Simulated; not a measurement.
# What PBE and PBE0 cost for C22H23BrS

C22H23BrS has 47 atoms, and is taken here with a charge of −1 and with spin multiplicity 2. A run at the PBE0-D4/def2-TZVP level (905 basis functions) needed 17 s, on one NVIDIA H100 GPU and 2 threads of an AMD EPYC 7R13 (Zen 3). Every run below took under a minute.

Neighbour distances: C–S 1.80 to 1.87 Å, C–C 1.40 to 1.55 Å, C–H 1.10 to 1.11 Å. No bond of normal length joins C22H23S and Br, which come within 2.49 Å. Single points, computed with an electronic-structure code. Settings: def2-TZVP (905 functions); unrestricted; no search from other starts; density fitting. Each run used one NVIDIA H100 GPU and 2 threads of an AMD EPYC 7R13 (Zen 3).

| Method | Energy (hartree) | Wall time | Notes |
| --- | --- | --- | --- |
| BLYP-D4 | −3824.59475 | 11 s | started from an earlier run |
| PBE-D4 | −3823.22426 | 11 s | started from an earlier run |
| PBE0-D4 | −3823.41588 | 17 s |  |

No ratio to PBE-D4 is drawn for PBE0-D4, since the runs differ in settings. The highest filled level lies above zero in at least one run, where the extra charge is then held only by the finite basis.

The PBE0-D4 run was launched with `dft run in.yaml --threads 2 --pin off --events-out ev --progress --plain --max-ram 22528MiB --backend cuda --devices 0, --max-vram 18GiB`.

Times are wall-clock times, each measured once on a host shared with other jobs, which makes it rough. Other jobs may have used the GPU too. The times of the program are those of a development build of December 2026. The results hold for the settings shown, and need not be converged.
